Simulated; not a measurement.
# How long does PBE0 take for Ba4S5?

Ba4S5 has 9 atoms, and is taken here as neutral and with spin multiplicity 1. A run at the PBE0-D4/def2-TZVPD level (390 basis functions) finished in 29 s, on 4 threads of an Arm Neoverse V2. Every run below took under a minute.

Neighbour distances: Ba–Ba 3.86 to 4.32 Å, Ba–S 2.86 to 3.11 Å. Single points, run with an electronic-structure code. Settings: def2-TZVPD (390 functions); no search from other starts; core potential. Hardware for each run: 4 threads of an Arm Neoverse V2.

| Method | Energy (hartree) | HOMO–LUMO gap (eV) | Wall time | Notes |
| --- | --- | --- | --- | --- |
| PBE-D4 | −2092.76937 | 0.04 | 20 s | started from an earlier run |
| CAM-B3LYP-D4 | −2093.42324 | 3.28 | 44 s | started from an earlier run |
| PBE0-D4 | −2092.83502 | 1.24 | 29 s |  |

No ratio to PBE-D4 is drawn for CAM-B3LYP-D4 or PBE0-D4, because of different settings or a start from an earlier run.

The PBE0-D4 run was launched with `dft run in.yaml --threads 4 --pin off --events-out ev --progress --plain --max-ram 6963MiB`.

Each time is the wall time of a single run on a host shared with other jobs, which makes it rough. The program was a development build of December 2026, and later builds may differ in speed. The results hold for the settings shown, and need not be converged.
